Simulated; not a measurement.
# How long does r²SCAN take for BiAs?

The system is a crystal of composition BiAs. A run at the r²SCAN level (8 atoms, 6×6×6 k mesh) needed 33 s, on 1 thread of an Intel Xeon at 2.3 GHz. Every run below took under a minute.

Cell: 8 atoms, space group P2_13, edges of 6.138 Å, angles of 90°, 28.90 Å³ per atom. Single points with forces and stress, computed with an electronic-structure code. Settings: no spin polarisation. Each one ran with 1 thread of an Intel Xeon at 2.3 GHz.
- PBE (plane waves to 420 eV with PAW; 2×2×2 mesh): 2.4 s; gap 0.39 eV, pressure 1.2 GPa, largest force 1.056 eV/Å
- r²SCAN (plane waves to 500 eV with PAW; 6×6×6 mesh): 33 s; gap 0.57 eV, pressure −1.3 GPa, largest force 0.229 eV/Å

No ratio is drawn from the two times, since the runs differ in settings.

The r²SCAN run was launched with `dft run input.yaml --threads 1 --pin off --max-ram 2560MiB --backend cpu --events-out ev --progress --plain --runs-dir out`.

Each time is the wall time of a single run on a host shared with other jobs, which makes it rough. The program was a development build of December 2026, and later builds may differ in speed. Gaps are read on the k mesh, which can miss the band edges. Results belong to these settings; their convergence is not shown here.
